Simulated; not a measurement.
# What PBE and r²SCAN cost for CsBeCl3

The system is a crystal of composition CsBeCl3. A run at the r²SCAN level (5 atoms, 6×4×4 k mesh) took 17 s, on 1 thread of an Intel Xeon Platinum 8488C (Sapphire Rapids), building on an earlier run. Every run below took under a minute.

Cell: 5 atoms, space group Amm2, edges of 3.759, 6.058 and 6.058 Å, angles of 85.9°, 90° and 90°, 27.53 Å³ per atom. Single points, computed with an electronic-structure code. Settings: a 6×4×4 k mesh; no spin polarisation; started from an earlier run. Hardware for each run: 1 thread of an Intel Xeon Platinum 8488C (Sapphire Rapids).
- PBE (plane waves to 420 eV with PAW; also bands on a path): 26 s; gap 5.05 eV
- r²SCAN (plane waves to 500 eV with PAW; also analysis of states): 17 s; gap 5.75 eV

No ratio is drawn from the two times, since the runs differ in settings.

The r²SCAN run was launched with `dft run input.yaml --threads 1 --pin off --max-ram 2560MiB --backend cpu --events-out ev --progress --plain --runs-dir out`.

Each time is the wall time of a single run on a host shared with other jobs, which makes it rough. The program was a development build of December 2026, and later builds may differ in speed. Gaps are read on the k mesh, which can miss the band edges. Results belong to these settings; their convergence is not shown here.
